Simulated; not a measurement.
C2H3F3GeO2: results and run times by method

C2H3F3GeO2 has 11 atoms, and is taken here with a charge of +1 and with spin multiplicity 2. A run at the CCSD(T)/def2-TZVPP level (307 basis functions) took 2.7 min, on one NVIDIA H100 GPU and 2 threads of an AMD EPYC 7R13 (Zen 3). Every run below took under five minutes.

Neighbour distances include: Ge–F 1.70 to 1.71 Å, Ge–O 1.85 to 2.15 Å, Ge–C 2.38 Å, C–O 1.24 to 1.31 Å. Single points, run with an electronic-structure code. Settings: unrestricted. Each run used one NVIDIA H100 GPU and 2 threads of an AMD EPYC 7R13 (Zen 3).

Method     Basis                       Energy (hartree)  Correlation energy (hartree)  Wall time  Notes
PBE-D4     def2-TZVPP (307 functions)  −2604.13070       –                             26 s
r²SCAN-D4  def2-TZVPP (307 functions)  −2604.72598       –                             26 s
B3LYP-D4   def2-TZVPP (307 functions)  −2605.00408       –                             22 s
PBE0-D4    def2-TZVPP (307 functions)  −2604.16077       –                             14 s
ωB97M-V    def2-TZVPP (307 functions)  −2604.69594       –                             19 s
B2PLYP     def2-TZVPP (307 functions)  −2604.26584       –                             13 s       16 frozen orbitals
MP2        def2-QZVPP (578 functions)  −2603.05952       −2.11344                      19 s       16 frozen orbitals
CCSD(T)    def2-TZVPP (307 functions)  −2602.68724       −1.80931                      2.7 min    16 frozen orbitals

No ratio to PBE-D4/def2-TZVPP is drawn for the higher levels, because of different settings or searches for a lower state.

The CCSD(T)/def2-TZVPP run was launched with:
    dft run in.yaml --threads 2 --pin off --events-out ev --progress --plain --max-ram 32768MiB --backend cuda --devices 0, --max-vram 18GiB

Each time is the wall time of a single run on a host shared with other jobs, which makes it rough. Other jobs may have used the GPU too. The program was a development build of December 2026, and later builds may differ in speed. Unless noted, its times include a search for a lower state from other starts. The results hold for the settings shown, and need not be converged.
